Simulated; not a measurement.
# What PBEsol and HSE06 cost for ZnC63

The system is a supercell of composition ZnC63 with a charge of −1 per cell. A run at the HSE06 level (64 atoms, 1×1×1 shifted k mesh) needed 1.8 min, on 7 threads of an Arm Neoverse V2. Every run below took under five minutes.

Starting cell: 64 atoms, edges of 7.108 Å, angles of 90°, 5.61 Å³ per atom. Relaxation of the atoms, run with an electronic-structure code. Further output: populations. Settings: plane waves to 420 eV with PAW; a 1×1×1 shifted k mesh; spin-polarised; symmetry off. PBEsol took 31 s on 7 threads of an Arm Neoverse V2. Result: gap 0.13 eV, net moment 1.00 μB.

Cell: 64 atoms, edges of 7.108 Å, angles of 90°, 5.61 Å³ per atom. Its atoms' positions may differ from those above. Single point with forces, populations and analysis of states, computed with an electronic-structure code. Settings: plane waves to 420 eV with PAW; a 1×1×1 shifted k mesh; spin-polarised; symmetry off. HSE06 took 1.8 min on 7 threads of an Arm Neoverse V2. Result: largest force 0.421 eV/Å.

At one k point in this cell, the results of HSE06 may be off.

The HSE06 run was launched with `dft run in.yaml --threads 7 --pin off --max-ram 13300MiB --runs-dir r --events-out ev --progress --plain`.

Times are wall-clock times, each measured once on a shared host, where other jobs can slow it. The times of the program are those of a development build of December 2026. With spin, its times can include a search for a lower state. Gaps lie between the cell's highest filled and lowest empty level on the k mesh. The 1×1×1 mesh is coarse, and a denser one would cost more. Results belong to these settings; their convergence is not shown here.
